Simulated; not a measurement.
# How long does PBE0 take for C2H4Si2?

C2H4Si2 (SMILES [SiH3]C1=[Si]=C1) has 8 atoms, and is taken here as neutral and with spin multiplicity 3, which need not be its ground state. A run at the PBE0/def2-TZVPD level (196 basis functions) needed 31 s, on 2 threads of an Intel Xeon at 2.5 GHz (Skylake/Cascade Lake). Every run below took under a minute.

Neighbour distances: Si–C 1.83 to 1.86 Å, C–C 1.35 Å, Si–H 1.49 to 1.50 Å, C–H 1.10 Å. Single point, computed with an electronic-structure code. Settings: def2-TZVPD (196 functions); unrestricted. PBE0 took 31 s on 2 threads of an Intel Xeon at 2.5 GHz (Skylake/Cascade Lake). Result: energy −657.11157 hartree.

Another geometry was used too. Neighbour distances: Si–C 1.87 to 1.92 Å, C–C 1.35 Å, Si–H 1.47 Å, C–H 1.08 Å. Single point, run with an electronic-structure code. Settings: def2-SVP (84 functions); unrestricted; no search from other starts. r²SCAN-D4 took 5.7 s on 2 threads of an Intel Xeon at 2.5 GHz (Skylake/Cascade Lake). Result: energy −657.06587 hartree.

The PBE0/def2-TZVPD run was launched with `dft run input.yaml --threads 2 --pin off --max-ram 4350MiB --events-out events.jsonl --progress --plain --runs-dir runs`.

Each time is the wall time of a single run on a shared host, where other jobs can slow it. The times of the program are those of a development build of December 2026. Unless noted, its times include a search for a lower state from other starts. Results belong to these settings; their convergence is not shown here.
